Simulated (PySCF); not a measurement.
# What BHandHLYP and PBE0 cost for BGeAsH6

BGeAsH6 (SMILES [BH2][GeH2][AsH2]) has 9 atoms, and is taken here as neutral and with spin multiplicity 1. An NMR calculation at the PBE0/pcSseg-1 level (129 basis functions) needed 13 s in PySCF, on 1 thread of an Arm Neoverse V2. Every run below took under a minute.

Neighbour distances include: Ge–As 2.41 Å, B–Ge 1.98 Å, As–H 1.50 Å, Ge–H 1.52 Å. NMR calculations, run with PySCF 2.14.0 (with in-house routines). Settings: pcSseg-1 (129 functions); density fitting. Each run used 1 thread of an Arm Neoverse V2.
- BHandHLYP: 9.5 s; mean H shielding 26.97 ppm, HOMO–LUMO gap 6.80 eV
- PBE0 (also field gradients and a triplet excitation): 13 s; mean H shielding 26.55 ppm, HOMO–LUMO gap 4.96 eV

No cost ratio is given, since the runs differ in settings.

Each time is the wall time of a single run on a host shared with other jobs, which makes it rough. Results belong to these settings; their convergence is not shown here.
